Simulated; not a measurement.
C3H5FGeO3 at 3 levels of theory: results, times and hardware

C3H5FGeO3 (SMILES O=C1OC(F)[CH]([GeH3])O1) has 13 atoms, and is taken here as neutral and with spin multiplicity 1. A run at the CCSD(T)/def2-SVP level (155 basis functions) finished in 2.0 min, on 2 threads of an Arm Neoverse V1.

Neighbour distances include: Ge–C 2.00 Å, C–F 1.38 Å, C–O 1.18 to 1.44 Å, C–C 1.53 Å. Single points, computed with an electronic-structure code. Each one ran with 2 threads of an Arm Neoverse V1.

Method   Basis                       Energy (hartree)  Correlation energy (hartree)  Wall time  Notes
MP2      def2-TZVPP (335 functions)  −2517.76600       −1.66917                      21 s       16 frozen orbitals
CCSD(T)  def2-SVP (155 functions)    −2516.71944       −1.41724                      2.0 min    16 frozen orbitals

No cost ratio is given, since the runs differ in settings.

Another geometry was used too. Neighbour distances include: Ge–C 1.99 Å, C–F 1.37 Å, C–O 1.18 to 1.42 Å, C–C 1.53 Å. Single point, computed with an electronic-structure code. Settings: def2-SVP (155 functions); no search from other starts. r²SCAN-D4 took 4.5 s on 2 threads of an Arm Neoverse V1. Result: energy −2519.02733 hartree, HOMO–LUMO gap 7.19 eV.

The CCSD(T)/def2-SVP run was launched with:
    dft run input.yaml --threads 2 --pin off --max-ram 5220MiB --events-out events.jsonl --progress --plain --runs-dir runs

Times are wall-clock times, each measured once on a shared host, where other jobs can slow it. The program was a development build of December 2026, and later builds may differ in speed. Unless noted, its times include a search for a lower state from other starts. The results hold for the settings shown, and need not be converged.
